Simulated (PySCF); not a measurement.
# B3PbH12 at 7 levels of theory: results, times and hardware

B3PbH12 has 16 atoms, and is taken here with a charge of −1 and with spin multiplicity 1. A run at the B3LYP level (128 basis functions) needed 9.5 s in PySCF, on 2 threads of an Arm Neoverse V1, building on an earlier run. Every run below took under a minute.

Neighbour distances: B–Pb 2.67 Å, B–H 1.23 to 1.28 Å. Single points with forces, run with PySCF 2.14.0. Settings: Pb def2-SVP with ECP60, B def2-SVP, H def2-SVP (128 functions); density fitting; started from an earlier run. Each run used 2 threads of an Arm Neoverse V1.

| Method | Energy (hartree) | HOMO–LUMO gap (eV) | Wall time |
| --- | --- | --- | --- |
| BLYP | −274.46450 | 4.48 | 10 s |
| BP86 | −274.74374 | 4.48 | 10 s |
| B3LYP | −274.68436 | 5.91 | 9.5 s |
| ωB97X | −274.60125 | 10.22 | 16 s |

No ratio to BLYP is drawn for B3LYP or ωB97X, because of a start from an earlier run.

Neighbour distances: B–Pb 2.67 Å, B–H 1.23 to 1.28 Å. Single points with forces, computed with PySCF 2.14.0. Settings: Pb def2-SVP with ECP60, B def2-SVP, H def2-SVP (128 functions); density fitting; started from an earlier run. Each run used 2 threads of an Arm Neoverse V2.

| Method | Energy (hartree) | HOMO–LUMO gap (eV) | Wall time |
| --- | --- | --- | --- |
| revPBE | −274.64442 | 4.46 | 8.6 s |
| TPSS | −274.60232 | 4.70 | 16 s |
| HF | −272.75457 | 11.62 | 2.9 s |

No ratio to revPBE is drawn for TPSS, because of a start from an earlier run.

The B3LYP run was launched with `OMP_NUM_THREADS=2 python run.py`.

Each time is the wall time of a single run on a host shared with other jobs, which makes it rough. Results belong to these settings; their convergence is not shown here.
